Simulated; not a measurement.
# Timings for BeAlH2I: HF and r²SCAN

BeAlH2I (SMILES [BeH2-][Al+][I]) has 5 atoms, and is taken here as neutral and with spin multiplicity 1. A run at the r²SCAN-D4/def2-SVP level (63 basis functions) took 1.3 s, on 2 threads of an Intel Xeon at 2.7 GHz. Every run below took under ten seconds.

Neighbour distances: Al–I 2.55 Å, Be–Al 2.28 Å, Be–H 1.31 to 1.32 Å. Single points, computed with an electronic-structure code. Each run used 2 threads of an Intel Xeon at 2.7 GHz.
- r²SCAN-D4 (def2-SVP, 63 functions; no search from other starts; core potential): 1.3 s; energy −556.05474 hartree
- HF (STO-3G, 43 functions): 0.39 s; energy −7105.35629 hartree

No cost ratio is given, since the runs differ in settings.

The r²SCAN-D4/def2-SVP run was launched with `dft run input.yaml --threads 2 --pin off --max-ram 4350MiB --events-out events.jsonl --progress --plain --runs-dir runs`.

Each time is the wall time of a single run on a shared host, where other jobs can slow it. The program was a development build of December 2026, and later builds may differ in speed. Unless noted, its times include a search for a lower state from other starts. Results belong to these settings; their convergence is not shown here.
